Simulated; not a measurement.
# NaMg6GaO8: results and run times by method

The system is a crystal of composition NaMg6GaO8. A run at the r²SCAN level (16 atoms, 5×5×3 k mesh) needed 29 s, on 1 thread of an Intel Xeon Platinum 8259CL (Cascade Lake).

Cell: 16 atoms, space group P4/mmm, edges of 4.326, 4.326 and 8.482 Å, angles of 90°, 9.92 Å³ per atom. Single points with forces, stress, populations and field gradients, run with an electronic-structure code. Settings: a 5×5×3 k mesh; no spin polarisation. Each run used 1 thread of an Intel Xeon Platinum 8259CL (Cascade Lake).
- PBE (plane waves to 420 eV with PAW): 16 s; gap 2.51 eV, pressure −0.2 GPa, largest force 0.011 eV/Å
- r²SCAN (plane waves to 500 eV with PAW): 29 s; gap 3.15 eV, pressure −6.0 GPa, largest force 0.269 eV/Å

No cost ratio is given, since the runs differ in settings.

The r²SCAN run was launched with `dft run input.yaml --threads 1 --pin off --max-ram 2560MiB --backend cpu --events-out ev --progress --plain --runs-dir out`.

Each time is the wall time of a single run on a shared host, where other jobs can slow it. The program was a development build of December 2026, and later builds may differ in speed. Gaps are read on the k mesh, which can miss the band edges. Results belong to these settings; their convergence is not shown here.
